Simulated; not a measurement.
# C4H7BN2: results and run times by method

C4H7BN2 (SMILES Bc1cncn1C) has 14 atoms, and is taken here as neutral and with spin multiplicity 1. A run at the r²SCAN-D4/def2-SVP level (133 basis functions) needed 1.8 s, on 2 threads of an Intel Xeon 6975P-C (Granite Rapids). Every run below took under ten seconds.

Neighbour distances include: C–N 1.31 to 1.43 Å, C–C 1.39 Å, B–C 1.51 Å, C–H 1.07 to 1.09 Å. Single points, run with an electronic-structure code. Each run used 2 threads of an Intel Xeon 6975P-C (Granite Rapids).

| Method | Basis | Energy (hartree) | HOMO–LUMO gap (eV) | Wall time | Notes |
| --- | --- | --- | --- | --- | --- |
| r²SCAN-D4 | def2-SVP (133 functions) | −290.59166 | 4.01 | 1.8 s | no search from other starts |
| HF | STO-3G (42 functions) | −285.52863 | – | 0.22 s |  |

No ratio is drawn from the two times, since the runs differ in settings.

The r²SCAN-D4/def2-SVP run was launched with `dft run input.yaml --threads 2 --pin off --max-ram 5220MiB --events-out events.jsonl --progress --plain --runs-dir runs`.

Each time is the wall time of a single run on a host shared with other jobs, which makes it rough. The times of the program are those of a development build of December 2026. Unless noted, its times include a search for a lower state from other starts. Results belong to these settings; their convergence is not shown here.
